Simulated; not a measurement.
Timings for LiReGa3Si3: PBE and r²SCAN

The system is a crystal of composition LiReGa3Si3. A run at the r²SCAN level (8 atoms, 6×6×6 k mesh) took 43 s, on 1 thread of an Intel Xeon Platinum 8488C (Sapphire Rapids). Every run below took under a minute.

Cell: 8 atoms, space group R3, edges of 4.913 Å, angles of 90°, 14.82 Å³ per atom. Single points with forces and stress, computed with an electronic-structure code. Settings: a 6×6×6 k mesh; no spin polarisation. Each run used 1 thread of an Intel Xeon Platinum 8488C (Sapphire Rapids).

Method  Basis        Gap (eV)  Pressure (GPa)  Largest force (eV/Å)  Wall time
PBE     PAW, 420 eV  none      0.1             0.008                 19 s
r²SCAN  PAW, 500 eV  none      −3.3            0.099                 43 s

No ratio is drawn from the two times, since the runs differ in settings.

The r²SCAN run was launched with:
    dft run input.yaml --threads 1 --pin off --max-ram 2560MiB --backend cpu --events-out ev --progress --plain --runs-dir out

Times are wall-clock times, each measured once on a shared host, where other jobs can slow it. The times of the program are those of a development build of December 2026. Results belong to these settings; their convergence is not shown here.
